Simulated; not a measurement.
# C3H9NOSi: results and run times by method

C3H9NOSi (SMILES NC1COC1[SiH3]) has 15 atoms, and is taken here as neutral and with spin multiplicity 1. A run at the CCSD(T)/def2-SVP level (133 basis functions) took 63 s, on 2 threads of an AMD EPYC (Zen 3).

Neighbour distances include: Si–C 1.91 Å, C–O 1.43 to 1.45 Å, C–N 1.44 Å, C–C 1.55 Å. Single points, computed with an electronic-structure code. Each one ran with 2 threads of an AMD EPYC (Zen 3).
- MP2 (def2-TZVPP, 323 functions; 10 frozen orbitals): 28 s; energy −538.21442 hartree, correlation energy −1.07914 hartree
- CCSD(T) (def2-SVP, 133 functions; 10 frozen orbitals): 63 s; energy −537.70866 hartree, correlation energy −0.96144 hartree

No ratio is drawn from the two times, since the runs differ in settings.

Another geometry was used too. Neighbour distances include: Si–C 1.91 Å, C–O 1.42 to 1.45 Å, C–N 1.44 Å, C–C 1.54 Å. Single point, computed with an electronic-structure code. Settings: def2-SVP (133 functions); no search from other starts. r²SCAN-D4 took 5.7 s on 2 threads of an AMD EPYC (Zen 3). Result: energy −538.69418 hartree, HOMO–LUMO gap 6.21 eV.

The CCSD(T)/def2-SVP run was launched with `dft run input.yaml --threads 2 --pin off --max-ram 5220MiB --events-out events.jsonl --progress --plain --runs-dir runs`.

Each time is the wall time of a single run on a host shared with other jobs, which makes it rough. The times of the program are those of a development build of December 2026. Unless noted, its times include a search for a lower state from other starts. Results belong to these settings; their convergence is not shown here.
